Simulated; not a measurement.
# The cost of calculations on CsH

The system is a crystal of composition CsH. A relaxation of cell and atoms at the r²SCAN level (4 atoms, 6×6×6 k mesh) finished in 37 s, on 1 thread of a virtual AMD Turin (Zen 5). Every run below took under a minute.

Starting cell: 4 atoms, space group Fd-3m, edges of 5.467 Å, angles of 60°, 28.89 Å³ per atom. Relaxation of cell and atoms, computed with an electronic-structure code. Settings: plane waves to 500 eV with PAW; a 6×6×6 k mesh; no spin polarisation. r²SCAN took 37 s on 1 thread of a virtual AMD Turin (Zen 5). Result: relaxed volume 31.55 Å³/atom, gap 2.04 eV.

Starting cell: 4 atoms, space group Fd-3m, edges of 5.458 Å, angles of 60°, 28.74 Å³ per atom. Relaxation of cell and atoms, computed with an electronic-structure code. Settings: plane waves to 420 eV with PAW; a 3×3×3 k mesh; no spin polarisation. PBE took 2.7 s on 1 thread of an Arm Neoverse V1. Result: relaxed volume 31.10 Å³/atom, gap 1.93 eV.

The r²SCAN run was launched with `dft run input.yaml --threads 1 --pin off --max-ram 3072MiB --backend cpu --events-out ev --progress --plain --runs-dir out`.

Each time is the wall time of a single run on a host shared with other jobs, which makes it rough. The program was a development build of December 2026, and later builds may differ in speed. Gaps are read on the k mesh, which can miss the band edges. Results belong to these settings; their convergence is not shown here.
